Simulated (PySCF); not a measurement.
# The cost of calculations on C3H7AgCl

C3H7AgCl has 12 atoms, and is taken here with a charge of +1 and with spin multiplicity 1. A run at the B3LYP-D3(BJ)/def2-TZVP level (212 basis functions) needed 14 s in PySCF, on 1 thread of an Arm Neoverse V1.

Neighbour distances: Ag–Cl 2.47 Å, C–Cl 1.87 Å, C–C 1.50 to 1.52 Å, C–H 1.10 to 1.11 Å. Single points, computed with PySCF 2.14.0 (with in-house routines). Settings: def2-TZVP (212 functions); density fitting; core potential. Each run used 1 thread of an Arm Neoverse V1.
- B3LYP-D3(BJ): 14 s; energy −725.62669 hartree, HOMO–LUMO gap 4.66 eV
- LC-ωPBE: 31 s; energy −725.36166 hartree, HOMO–LUMO gap 10.38 eV
- PBE0-D3(BJ): 14 s; energy −725.24175 hartree, HOMO–LUMO gap 5.29 eV

Each time is the wall time of a single run on a shared host, where other jobs can slow it. Results belong to these settings; their convergence is not shown here.
